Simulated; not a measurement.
# The cost of calculations on CHBFI

CHBFI has 5 atoms, and is taken here as neutral and with spin multiplicity 1. A run at the r²SCAN-D4/def2-SVP level (73 basis functions) needed 1.8 s, on 1 thread of an Arm Neoverse V2. Every run below took under ten seconds.

Neighbour distances: B–F 1.30 Å, B–C 1.37 Å, I–H 1.57 Å. No bond of normal length joins CBF and HI, which come within 2.34 Å. Single points, computed with an electronic-structure code. Each run used 1 thread of an Arm Neoverse V2.

| Method | Basis | Energy (hartree) | Wall time | Notes |
| --- | --- | --- | --- | --- |
| r²SCAN-D4 | def2-SVP (73 functions) | −460.76487 | 1.8 s | no search from other starts; core potential |
| HF | STO-3G (43 functions) | −7010.81783 | 0.72 s |  |

No ratio is drawn from the two times, since the runs differ in settings.

The r²SCAN-D4/def2-SVP run was launched with `dft run input.yaml --threads 1 --pin off --max-ram 2610MiB --events-out events.jsonl --progress --plain --runs-dir runs`.

Each time is the wall time of a single run on a host shared with other jobs, which makes it rough. The times of the program are those of a development build of December 2026. Unless noted, its times include a search for a lower state from other starts. The results hold for the settings shown, and need not be converged.
